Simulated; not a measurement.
# How long does r²SCAN take for CH8AlBOSi?

CH8AlBOSi has 13 atoms, and is taken here as neutral and with spin multiplicity 1. A run at the r²SCAN-D4/def2-SVP level (118 basis functions) needed 2.4 s, on 2 threads of an Intel Xeon at 2.7 GHz. Every run below took under ten seconds.

Neighbour distances include: Si–O 1.64 Å, Al–O 1.67 Å, Al–C 2.03 Å, Al–B 2.41 Å. Single points, computed with an electronic-structure code. Hardware for each run: 2 threads of an Intel Xeon at 2.7 GHz.
- r²SCAN-D4 (def2-SVP, 118 functions; no search from other starts): 2.4 s; energy −674.56633 hartree
- HF (STO-3G, 41 functions): 0.29 s; energy −664.95134 hartree

No cost ratio is given, since the runs differ in settings.

The r²SCAN-D4/def2-SVP run was launched with `dft run input.yaml --threads 2 --pin off --max-ram 4350MiB --events-out events.jsonl --progress --plain --runs-dir runs`.

Times are wall-clock times, each measured once on a host shared with other jobs, which makes it rough. The program was a development build of December 2026, and later builds may differ in speed. Unless noted, its times include a search for a lower state from other starts. The results hold for the settings shown, and need not be converged.
